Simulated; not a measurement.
# C6H6N2O2Si at 3 levels of theory: results, times and hardware

C6H6N2O2Si has 17 atoms, and is taken here with a charge of +1 and with spin multiplicity 2. A run at the PBE0-D4/def2-TZVP level (383 basis functions) took 34 s, on 4 threads of an Intel Xeon 6975P-C (Granite Rapids). Every run below took under a minute.

Neighbour distances include: Si–N 1.72 Å, Si–C 1.86 Å, C–O 1.17 Å, C–N 1.20 Å. Single points, run with an electronic-structure code. Settings: def2-TZVP (383 functions); unrestricted; no search from other starts. Each run used 4 threads of an Intel Xeon 6975P-C (Granite Rapids).

| Method | Energy (hartree) | Wall time | Notes |
| --- | --- | --- | --- |
| PBE-D4 | −780.92515 | 11 s | started from an earlier run |
| B97M-V | −781.50154 | 25 s | started from an earlier run |
| PBE0-D4 | −780.93455 | 34 s |  |

No ratio to PBE-D4 is drawn for B97M-V or PBE0-D4, because of different settings or a start from an earlier run.

The PBE0-D4 run was launched with `dft run in.yaml --threads 4 --pin off --events-out ev --progress --plain --max-ram 6963MiB`.

Times are wall-clock times, each measured once on a host shared with other jobs, which makes it rough. The times of the program are those of a development build of December 2026. Results belong to these settings; their convergence is not shown here.
